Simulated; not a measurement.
# How long does r²SCAN take for CH3OSb?

CH3OSb (SMILES C=[O+][SbH-]) has 6 atoms, and is taken here as neutral and with spin multiplicity 1. A run at the r²SCAN-D4/def2-SVP level (69 basis functions) took 0.83 s, on 2 threads of an Intel Xeon at 2.7 GHz. Every run below took under ten seconds.

Neighbour distances: Sb–O 1.98 Å, C–O 1.27 Å, Sb–H 1.72 Å, C–H 1.08 Å. Single points, run with an electronic-structure code. Each one ran with 2 threads of an Intel Xeon at 2.7 GHz.

| Method | Basis | Energy (hartree) | Wall time | Notes |
| --- | --- | --- | --- | --- |
| r²SCAN-D4 | def2-SVP (69 functions) | −355.24441 | 0.83 s | no search from other starts; core potential |
| HF | STO-3G (40 functions) | −6364.24248 | 0.25 s |  |

No ratio is drawn from the two times, since the runs differ in settings.

The r²SCAN-D4/def2-SVP run was launched with `dft run input.yaml --threads 2 --pin off --max-ram 4350MiB --events-out events.jsonl --progress --plain --runs-dir runs`.

Times are wall-clock times, each measured once on a shared host, where other jobs can slow it. The times of the program are those of a development build of December 2026. Unless noted, its times include a search for a lower state from other starts. The results hold for the settings shown, and need not be converged.
